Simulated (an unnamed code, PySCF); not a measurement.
# C2H5ClO2Si: results and run times by method

C2H5ClO2Si (SMILES CC(=O)O[SiH2]Cl) has 11 atoms, and is taken here as neutral and with spin multiplicity 1. A run at the CCSD(T)/def2-TZVPP level (278 basis functions) took 5.4 min in the unnamed code, on 4 threads of an Arm Neoverse V2.

Neighbour distances include: Si–Cl 2.05 Å, Si–O 1.69 Å, C–O 1.21 to 1.34 Å, C–C 1.49 Å. Single points, run with the unnamed code. Hardware for each run: 4 threads of an Arm Neoverse V2.

| Method | Basis | Energy (hartree) | Correlation energy (hartree) | HOMO–LUMO gap (eV) | Dipole (D) | Wall time | Notes |
| --- | --- | --- | --- | --- | --- | --- | --- |
| LDA | def2-TZVPP (278 functions) | −975.14660 | – | 5.33 | – | 1.6 s |  |
| BLYP-D4 | def2-TZVPP (278 functions) | −979.54729 | – | 5.41 | – | 2.6 s |  |
| B97M-V | def2-TZVPP (278 functions) | −979.35878 | – | 6.27 | – | 11 s |  |
| r²SCAN-D4 | def2-TZVPP (278 functions) | −979.42235 | – | 6.01 | 1.91 | 6.5 s | also forces |
| HSE06-D4 | def2-TZVPP (278 functions) | −979.04672 | – | 7.41 | – | 4.5 s |  |
| LC-ωPBE | def2-TZVPP (278 functions) | −979.23650 | – | 13.47 | – | 3.2 s |  |
| PBE0-D4 | def2-TZVPP (278 functions) | −979.07268 | – | 8.21 | – | 4.1 s |  |
| B2PLYP | def2-TZVPP (278 functions) | −979.17910 | – | – | – | 7.5 s | 14 frozen orbitals |
| MP2 | def2-QZVPP (518 functions) | −978.26419 | −1.18300 | – | – | 30 s | 14 frozen orbitals |
| RPA@PBE | def2-TZVPP (278 functions) | −978.73320 | −1.76348 | – | – | 8.0 s | 14 frozen orbitals |
| CCSD(T) | def2-TZVPP (278 functions) | −978.23311 | −1.18450 | – | – | 5.4 min | 14 frozen orbitals |

With matching settings and hardware, B2PLYP/def2-TZVPP took about 4.8 times as long as LDA/def2-TZVPP, RPA@PBE/def2-TZVPP about 5.2 times and CCSD(T)/def2-TZVPP about 210 times. No ratio to LDA/def2-TZVPP is drawn for r²SCAN-D4/def2-TZVPP or MP2/def2-QZVPP, since the runs differ in settings.

Another geometry was used too. Neighbour distances include: Si–Cl 2.06 Å, Si–O 1.71 Å, C–O 1.21 to 1.34 Å, C–C 1.49 Å. NMR calculations, computed with PySCF 2.14.0 (with in-house routines). Settings: pcSseg-2 (300 functions); density fitting. Each one ran with 1 thread of an Arm Neoverse V2.

| Method | Mean C shielding (ppm) | Mean H shielding (ppm) | HOMO–LUMO gap (eV) |
| --- | --- | --- | --- |
| PBE | 77.8 | 27.58 | 5.38 |
| PBE0 | 80.7 | 27.75 | 8.19 |

At the same numerical settings on the same kind of machine, PBE0 took about as long as PBE.

The CCSD(T)/def2-TZVPP run was launched with `dft run in.yaml --threads 4 --pin off --events-out ev --progress --plain --max-ram 10444MiB`.

Each time is the wall time of a single run on a shared host, where other jobs can slow it. The unnamed code was a development build of December 2026, and later builds may differ in speed. Unless noted, its times include a search for a lower state from other starts. The results hold for the settings shown, and need not be converged.
